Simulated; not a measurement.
# What PBE and MP2 cost for C6H12N2Ni

C6H12N2Ni has 21 atoms, and is taken here as neutral and with spin multiplicity 1. A run at the MP2/def2-SVP level (203 basis functions) needed 5.0 s, on 4 threads of an AMD EPYC 7R13 (Zen 3), building on an earlier run. Every run below took under a minute.

Neighbour distances include: Ni–N 1.85 Å, Ni–C 1.93 Å, C–N 1.17 Å, C–C 1.45 Å. Single points, computed with an electronic-structure code. Settings: no search from other starts. Each run used 4 threads of an AMD EPYC 7R13 (Zen 3).

| Method | Basis | Energy (hartree) | Correlation energy (hartree) | HOMO–LUMO gap (eV) | Wall time | Notes |
| --- | --- | --- | --- | --- | --- | --- |
| PBE-D4 | def2-SVP (203 functions) | −1852.56075 | – | 2.67 | 2.5 s | started from an earlier run |
| r²SCAN-D3(BJ) | def2-TZVP (365 functions) | −1853.60973 | – | – | 9.5 s |  |
| HF | 6-31G (123 functions) | −1849.42203 | – | 10.26 | 1.7 s | started from an earlier run |
| B3LYP-D4 | 6-31G (123 functions) | −1853.42210 | – | 4.25 | 2.5 s | started from an earlier run |
| PBE0-D4 | def2-SVP (203 functions) | −1852.54921 | – | 4.92 | 4.2 s | started from an earlier run |
| PBE-QIDH | def2-TZVP (365 functions) | −1852.88305 | – | – | 17 s | 13 frozen orbitals; started from an earlier run |
| MP2 | def2-SVP (203 functions) | −1850.96079 | −1.63333 | – | 5.0 s | 13 frozen orbitals; started from an earlier run |

No ratio to PBE-D4/def2-SVP is drawn for the higher levels, because of different settings or a start from an earlier run.

The MP2/def2-SVP run was launched with `dft run in.yaml --threads 4 --pin off --events-out ev --progress --plain --max-ram 9574MiB`.

Times are wall-clock times, each measured once on a host shared with other jobs, which makes it rough. The program was a development build of December 2026, and later builds may differ in speed. Results belong to these settings; their convergence is not shown here.
